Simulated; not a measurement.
# What HF and r²SCAN cost for C2OS2

C2OS2 (SMILES S=c1oc1=S) has 5 atoms, and is taken here as neutral and with spin multiplicity 1. A run at the r²SCAN-D4/def2-SVP level (78 basis functions) finished in 3.6 s, on 1 thread of an Intel Xeon at 2.5 GHz (Skylake/Cascade Lake). Every run below took under ten seconds.

Neighbour distances: C–S 1.58 Å, C–O 1.39 Å, C–C 1.40 Å. Single points, computed with an electronic-structure code. Each one ran with 1 thread of an Intel Xeon at 2.5 GHz (Skylake/Cascade Lake).

| Method | Basis | Energy (hartree) | Wall time | Notes |
| --- | --- | --- | --- | --- |
| r²SCAN-D4 | def2-SVP (78 functions) | −947.23916 | 3.6 s | no search from other starts |
| HF | STO-3G (33 functions) | −934.87173 | 0.64 s |  |

No cost ratio is given, since the runs differ in settings.

The r²SCAN-D4/def2-SVP run was launched with `dft run input.yaml --threads 1 --pin off --max-ram 2610MiB --events-out events.jsonl --progress --plain --runs-dir runs`.

Times are wall-clock times, each measured once on a host shared with other jobs, which makes it rough. The times of the program are those of a development build of December 2026. Unless noted, its times include a search for a lower state from other starts. Results belong to these settings; their convergence is not shown here.
